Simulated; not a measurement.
# Timings for WSe3: PBE and r²SCAN

The system is a crystal of composition WSe3. A run at the r²SCAN level (8 atoms, 6×6×12 k mesh) needed 2.4 min, on 1 thread of an Intel Xeon Platinum 8488C (Sapphire Rapids).

Starting cell: 8 atoms, space group P6_3/mmc, edges of 5.175, 5.175 and 9.041 Å, angles of 90°, 90° and 120°, 26.21 Å³ per atom. Relaxation of cell and atoms, run with an electronic-structure code. Settings: plane waves to 420 eV with PAW; a 3×3×2 k mesh; no spin polarisation. PBE took 25 s on 1 thread of an Intel Xeon Platinum 8488C (Sapphire Rapids). Result: relaxed volume 18.96 Å³/atom, no gap.

Another cell: 8 atoms, space group P6_3/mmc, edges of 10.576, 10.576 and 3.046 Å, angles of 90°, 90° and 120°, 36.89 Å³ per atom. Single point with forces and stress, run with an electronic-structure code. Settings: plane waves to 500 eV with PAW; a 6×6×12 k mesh; no spin polarisation. r²SCAN took 2.4 min on 1 thread of an Intel Xeon Platinum 8488C (Sapphire Rapids). Result: gap 0.32 eV, pressure −1.2 GPa, largest force 0.290 eV/Å.

The r²SCAN run was launched with `dft run input.yaml --threads 1 --pin off --max-ram 2560MiB --backend cpu --events-out ev --progress --plain --runs-dir out`.

Each time is the wall time of a single run on a shared host, where other jobs can slow it. The program was a development build of December 2026, and later builds may differ in speed. Gaps are read on the k mesh, which can miss the band edges. The 3×3×2 mesh is coarse, and a denser one would cost more. The results hold for the settings shown, and need not be converged.
